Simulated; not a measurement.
# How long does r²SCAN take for C3H5K?

C3H5K has 9 atoms, and is taken here as neutral and with spin multiplicity 1. A run at the r²SCAN-D4/def2-SVP level (91 basis functions) needed 1.7 s, on 2 threads of an Arm Neoverse V2.

Neighbour distances: K–C 2.62 to 3.45 Å, C–C 1.32 to 1.51 Å, C–H 1.09 to 1.10 Å. Single points, run with an electronic-structure code. Each run used 2 threads of an Arm Neoverse V2.
- r²SCAN-D4 (def2-SVP, 91 functions; no search from other starts): 1.7 s; energy −716.90548 hartree
- HF (STO-3G, 33 functions): 0.12 s; energy −708.11048 hartree

No ratio is drawn from the two times, since the runs differ in settings.

The r²SCAN-D4/def2-SVP run was launched with `dft run input.yaml --threads 2 --pin off --max-ram 4350MiB --events-out events.jsonl --progress --plain --runs-dir runs`.

Each time is the wall time of a single run on a shared host, where other jobs can slow it. The program was a development build of December 2026, and later builds may differ in speed. Unless noted, its times include a search for a lower state from other starts. The results hold for the settings shown, and need not be converged.
